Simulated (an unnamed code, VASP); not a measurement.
# What HSE06 cost for Sn6Ge6

The system is an interface cell of composition Sn6Ge6. A run at the HSE06 level (12 atoms, 4×4×1 k mesh) took 1.8 min in the unnamed code, on 7 threads of an Arm Neoverse V2.

Cell: 12 atoms, edges of 4.013, 4.013 and 20.181 Å, angles of 90°. Single point with forces, populations and analysis of states, run with the unnamed code. Settings: plane waves to 420 eV with PAW; a 4×4×1 k mesh; no spin polarisation. HSE06 took 1.8 min on 7 threads of an Arm Neoverse V2. Result: no gap, largest force 0.172 eV/Å.

The cell is the same as above. Single point with forces and stress, run with VASP 6.6.1. Settings: plane waves to 410 eV with PAW (Ge_d, Sn_d); a 6×6×1 k mesh; no spin polarisation; PBEsol. Result: no gap, largest force 0.035 eV/Å.

The HSE06 run was launched with `dft run in.yaml --threads 7 --pin off --max-ram 13300MiB --runs-dir r --events-out ev --progress --plain`.

Times are wall-clock times, each measured once on a host shared with other jobs, which makes it rough. The times of the unnamed code are those of a development build of December 2026. Results belong to these settings; their convergence is not shown here.
